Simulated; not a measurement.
# What PBEsol and HSE06 cost for Al48AsO70

The system is a supercell of composition Al48AsO70 with a charge of +1 per cell. A run at the HSE06 level (119 atoms, 1×1×1 shifted k mesh) finished in 22 s, on one NVIDIA GB200 GPU and 8 threads of an Arm Neoverse V2. Every run below took under a minute.

Cell: 119 atoms, edges of 9.548, 9.548 and 13.014 Å, angles of 90°, 90° and 120°, 8.63 Å³ per atom. Single point with forces, populations and analysis of states, run with an electronic-structure code. Settings: plane waves to 420 eV with PAW; a 1×1×1 shifted k mesh; no spin polarisation; symmetry off. HSE06 took 22 s on one NVIDIA GB200 GPU and 8 threads of an Arm Neoverse V2. Result: gap 3.39 eV, largest force 0.359 eV/Å.

Starting cell: 119 atoms, edges of 9.548, 9.548 and 13.014 Å, angles of 90°, 90° and 120°, 8.63 Å³ per atom. Its atoms' positions may differ from those above. Relaxation of the atoms, run with an electronic-structure code. Further output: populations. Settings: plane waves to 420 eV with PAW; a 1×1×1 shifted k mesh; no spin polarisation; symmetry off. PBEsol took 10 s on one NVIDIA GB200 GPU and 8 threads of an Arm Neoverse V2. Result: gap 2.25 eV.

The HSE06 run was launched with `dft run in.yaml --threads 8 --pin off --max-ram 118750MiB --runs-dir r --events-out ev --progress --plain --backend cuda --devices 0, --max-vram 170GiB`.

Times are wall-clock times, each measured once on a shared host, where other jobs can slow it. Other jobs may have used the GPU too. The program was a development build of December 2026, and later builds may differ in speed. Gaps lie between the cell's highest filled and lowest empty level on the k mesh. The 1×1×1 mesh is coarse, and a denser one would cost more. Results belong to these settings; their convergence is not shown here.
